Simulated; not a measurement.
# The cost of calculations on K2U3Te2O14

The system is a periodic cell of composition K2U3Te2O14. A run at the r²SCAN level (21 atoms, 4×4×3 k mesh) took 5.1 min, on 1 thread of an Intel Xeon 6975P-C (Granite Rapids). Every run below took under ten minutes.

Cell: 21 atoms, space group P-1, edges of 6.799, 7.012 and 7.897 Å, angles of 101.9°, 103° and 100.1°, 16.63 Å³ per atom. Single points with forces, stress, populations and field gradients, computed with an electronic-structure code. Settings: a 4×4×3 k mesh; no spin polarisation. Each run used 1 thread of an Intel Xeon 6975P-C (Granite Rapids).
- PBE (plane waves to 420 eV with PAW): 89 s; gap 1.96 eV, pressure 2.0 GPa, largest force 0.013 eV/Å
- r²SCAN (plane waves to 500 eV with PAW): 5.1 min; gap 2.21 eV, pressure −1.7 GPa, largest force 0.835 eV/Å

No cost ratio is given, since the runs differ in settings.

The r²SCAN run was launched with `dft run input.yaml --threads 1 --pin off --max-ram 3072MiB --backend cpu --events-out ev --progress --plain --runs-dir out`.

Each time is the wall time of a single run on a shared host, where other jobs can slow it. The program was a development build of December 2026, and later builds may differ in speed. Gaps are read on the k mesh, which can miss the band edges. The results hold for the settings shown, and need not be converged.
